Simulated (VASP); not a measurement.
# H2Se: results and run times by method

The system is a crystal of composition H2Se. A run at the r²SCAN+SOC level (6 atoms, 5×5×8 k mesh) took 10 min in VASP, with 1 MPI rank on an Intel Xeon.

Starting cell: 6 atoms, space group P4_2/mnm, edges of 5.595, 5.595 and 3.604 Å, angles of 90°, 18.80 Å³ per atom. Relaxation of cell and atoms, computed with VASP 6.6.1. Settings: plane waves to 600 eV with PAW (H, Se); a 4×4×6 k mesh; no spin polarisation. PBE took 8.2 min with 1 MPI rank on an AMD EPYC 9R45 (Zen 5). Result: relaxed volume 16.22 Å³/atom, no gap.

A busy host probably lengthened the run of PBE.

Another cell: 6 atoms, space group P4_2/mnm, edges of 4.932, 4.932 and 3.298 Å, angles of 90°, 13.37 Å³ per atom. Single point with forces, stress and populations, run with VASP 6.6.1. Settings: plane waves to 550 eV with PAW (H, Se); a 5×5×8 k mesh; noncollinear spin. r²SCAN+SOC took 10 min with 1 MPI rank on an Intel Xeon. Result: pressure −10.5 GPa, largest force 0.069 eV/Å.

The time of r²SCAN+SOC includes a first step with PBE, which took 2.3 min.

Each step of the r²SCAN+SOC run was launched with `mpirun -np 1 vasp_ncl > vasp.out`.

Each time is the wall time of a single run on a host shared with other jobs, which makes it rough. The results hold for the settings shown, and need not be converged.
